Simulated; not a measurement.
# How long does CCSD(T) take for AlBH2SO?

AlBH2SO has 6 atoms, and is taken here with a charge of +1 and with spin multiplicity 2. A run at the CCSD(T)/def2-TZVPP level (174 basis functions) took 31 s, on 2 threads of an AMD EPYC 9R45 (Zen 5). Every run below took under a minute.

Neighbour distances include: B–S 1.79 Å, Al–O 1.79 Å, Al–B 1.98 Å, B–O 1.34 Å. Single points, computed with an electronic-structure code. Settings: unrestricted. Each one ran with 2 threads of an AMD EPYC 9R45 (Zen 5).

| Method | Basis | Energy (hartree) | Correlation energy (hartree) | Wall time | Notes |
| --- | --- | --- | --- | --- | --- |
| PBE-D4 | def2-TZVPP (174 functions) | −741.29201 | – | 1.4 s |  |
| r²SCAN-D4 | def2-TZVPP (174 functions) | −741.60756 | – | 2.6 s |  |
| B3LYP-D4 | def2-TZVPP (174 functions) | −741.75758 | – | 2.0 s |  |
| PBE0-D4 | def2-TZVPP (174 functions) | −741.34215 | – | 1.9 s |  |
| ωB97M-V | def2-TZVPP (174 functions) | −741.63599 | – | 5.0 s |  |
| B2PLYP | def2-TZVPP (174 functions) | −741.39415 | – | 4.1 s | 12 frozen orbitals |
| MP2 | def2-QZVPP (314 functions) | −740.60881 | −0.59161 | 16 s | 12 frozen orbitals |
| CCSD(T) | def2-TZVPP (174 functions) | −740.59906 | −0.60467 | 31 s | 12 frozen orbitals |

No ratio to PBE-D4/def2-TZVPP is drawn for the higher levels, because of different settings or searches for a lower state.

The CCSD(T)/def2-TZVPP run was launched with `dft run in.yaml --threads 2 --pin off --events-out ev --progress --plain --max-ram 4352MiB`.

Times are wall-clock times, each measured once on a host shared with other jobs, which makes it rough. The program was a development build of December 2026, and later builds may differ in speed. Unless noted, its times include a search for a lower state from other starts. The results hold for the settings shown, and need not be converged.
